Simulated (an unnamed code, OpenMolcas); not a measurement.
# Timings for SiPH2OF: PBE, CCSD and more

SiPH2OF (SMILES F[SiH]1OP1) has 6 atoms, and is taken here as neutral and with spin multiplicity 1. A run at the CCSD/cc-pV(D+d)Z level (84 basis functions) took 2.0 min in OpenMolcas, on 1 thread of an Arm Neoverse N1.

Neighbour distances include: Si–P 2.18 Å, Si–F 1.60 Å, P–O 1.77 Å, Si–O 1.63 Å. Single points, computed with OpenMolcas 26.06. Each one ran with 1 thread of an Arm Neoverse N1.

| Method | Basis | Energy (hartree) | Correlation energy (hartree) | HOMO–LUMO gap (eV) | Dipole (D) | Wall time | Notes |
| --- | --- | --- | --- | --- | --- | --- | --- |
| PBE | STO-3G (30 functions) | −796.87406 | – | 4.29 | 1.45 | 14 s | also forces |
| r²SCAN | def2-TZVP (148 functions) | −807.16007 | – | 4.35 | 1.50 | 3.2 min | also forces |
| HF | def2-TZVP (148 functions) | −805.30750 | – | 12.04 | 1.98 | 82 s | also forces |
| B3LYP | 6-31G* (72 functions) | −807.16446 | – | 5.61 | 1.81 | 37 s | Cartesian functions; also forces |
| PBE0 | def2-SVP (74 functions) | −806.40246 | – | 6.14 | 1.75 | 32 s | also forces |
| MP2 | pcseg-1 (74 functions) | −805.64997 | −0.56957 | – | – | 7.5 s | 12 frozen orbitals |
| CCSD | cc-pV(D+d)Z (84 functions) | −805.81060 | −0.60760 | – | – | 2.0 min | 12 frozen orbitals; Cholesky decomposition |

No ratio to PBE/STO-3G is drawn for the higher levels, since the runs differ in settings.

Neighbour distances at the start include: Si–P 2.64 Å, Si–F 1.61 Å, P–O 1.64 Å, Si–O 1.58 Å. Geometry optimisations, computed with the unnamed code.

| Method | Basis | Energy (hartree) | Dipole (D) | Notes |
| --- | --- | --- | --- | --- |
| PBE-D4 | def2-SVP (74 functions) | −806.36818 | 0.95 |  |
| PBE0 | cc-pVDZ (74 functions) | −806.75078 | 0.89 | no search from other starts |

The CCSD/cc-pV(D+d)Z run was launched with `pymolcas job.inp > job.log`.

Times are wall-clock times, each measured once on a host shared with other jobs, which makes it rough. The results hold for the settings shown, and need not be converged.
